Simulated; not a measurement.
# C3H8AlBr at 2 levels of theory: results, times and hardware

C3H8AlBr (SMILES C[CH2][AlH-]1[CH2][Br+]1) has 13 atoms, and is taken here as neutral and with spin multiplicity 1. A run at the r²SCAN-D4/def2-SVP level (132 basis functions) took 5.1 s, on 2 threads of an Intel Xeon at 2.5 GHz (Skylake/Cascade Lake).

Neighbour distances include: Al–Br 2.51 Å, C–Br 2.03 Å, Al–C 2.00 to 2.02 Å, C–C 1.54 Å. Single points, computed with an electronic-structure code. Hardware for each run: 2 threads of an Intel Xeon at 2.5 GHz (Skylake/Cascade Lake).
- r²SCAN-D4 (def2-SVP, 132 functions; no search from other starts): 5.1 s; energy −2935.12686 hartree, HOMO–LUMO gap 4.90 eV
- HF (STO-3G, 50 functions): 0.81 s; energy −2900.58495 hartree

No cost ratio is given, since the runs differ in settings.

The r²SCAN-D4/def2-SVP run was launched with `dft run input.yaml --threads 2 --pin off --max-ram 5220MiB --events-out events.jsonl --progress --plain --runs-dir runs`.

Times are wall-clock times, each measured once on a host shared with other jobs, which makes it rough. The times of the program are those of a development build of December 2026. Unless noted, its times include a search for a lower state from other starts. The results hold for the settings shown, and need not be converged.
